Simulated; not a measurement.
# The cost of calculations on C5H8BClSi

C5H8BClSi (SMILES ClC[SiH]1C=CBC=C1) has 16 atoms, and is taken here as neutral and with spin multiplicity 1. A run at the CCSD(T)/def2-SVP level (160 basis functions) needed 48 s, on 4 threads of an Arm Neoverse V1. Every run below took under a minute.

Neighbour distances include: C–Cl 1.81 Å, Si–C 1.87 to 1.91 Å, C–C 1.37 Å, B–C 1.56 Å. Single points, run with an electronic-structure code. Each run used 4 threads of an Arm Neoverse V1.

| Method | Basis | Energy (hartree) | Correlation energy (hartree) | Wall time | Notes |
| --- | --- | --- | --- | --- | --- |
| MP2 | def2-TZVPP (382 functions) | −968.38985 | −1.19890 | 16 s | 16 frozen orbitals |
| CCSD(T) | def2-SVP (160 functions) | −967.77201 | −1.08122 | 48 s | 16 frozen orbitals |

No cost ratio is given, since the runs differ in settings.

Another geometry was used too. Neighbour distances include: C–Cl 1.79 Å, Si–C 1.88 to 1.92 Å, C–C 1.34 Å, B–C 1.55 Å. Single point, computed with an electronic-structure code. Settings: def2-SVP (160 functions); no search from other starts. r²SCAN-D4 took 2.5 s on 4 threads of an Arm Neoverse V1. Result: energy −969.26589 hartree.

The CCSD(T)/def2-SVP run was launched with `dft run input.yaml --threads 4 --pin off --max-ram 7830MiB --events-out events.jsonl --progress --plain --runs-dir runs`.

Each time is the wall time of a single run on a shared host, where other jobs can slow it. The times of the program are those of a development build of December 2026. Unless noted, its times include a search for a lower state from other starts. Results belong to these settings; their convergence is not shown here.
